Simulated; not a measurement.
# Co3S3 at 8 levels of theory: results, times and hardware

Co3S3 has 6 atoms, and is taken here as neutral and with spin multiplicity 2. A run at the RPA@PBE/def2-TZVP level (246 basis functions) finished in 43 s, on 4 threads of an Arm Neoverse V1, building on an earlier run.

Neighbour distances: Co–Co 2.16 to 2.33 Å, Co–S 2.14 to 2.17 Å. Single points, computed with an electronic-structure code. Settings: unrestricted; no search from other starts. Each one ran with 4 threads of an Arm Neoverse V1.

| Method | Basis | Energy (hartree) | Correlation energy (hartree) | Dipole (D) | Wall time | Notes |
| --- | --- | --- | --- | --- | --- | --- |
| PBE-D4 | def2-TZVP (246 functions) | −5342.00626 | – | – | 52 s | started from an earlier run |
| r²SCAN-D4 | def2-TZVP (246 functions) | −5343.05269 | – | 1.30 | 2.0 min | started from an earlier run; also forces |
| HF | 6-31G (120 functions) | −5335.92780 | – | – | 37 s |  |
| B3LYP-D4 | 6-31G (120 functions) | −5342.48784 | – | – | 43 s |  |
| HSE06-D4 | def2-TZVP (246 functions) | −5341.95858 | – | – | 2.5 min | started from an earlier run |
| PBE0-D4 | def2-TZVP (246 functions) | −5341.99559 | – | – | 3.2 min | started from an earlier run |
| MP2 | def2-TZVP (246 functions) | −5338.86812 | −2.01513 | – | 2.1 min | 30 frozen orbitals; started from an earlier run |
| RPA@PBE | def2-TZVP (246 functions) | −5339.75049 | −3.79075 | – | 43 s | 30 frozen orbitals; started from an earlier run |

At the same numerical settings on the same kind of machine, B3LYP-D4/6-31G took about 1.2 times as long as HF/6-31G. No ratio to HF/6-31G is drawn for the other higher levels, since the runs differ in settings. ⟨S²⟩ of the unrestricted determinant reaches 5.33, against 0.75 for a pure spin state.

The RPA@PBE/def2-TZVP run was launched with `dft run in.yaml --threads 4 --pin off --events-out ev --progress --plain --max-ram 8704MiB`.

Times are wall-clock times, each measured once on a shared host, where other jobs can slow it. The program was a development build of December 2026, and later builds may differ in speed. Results belong to these settings; their convergence is not shown here.
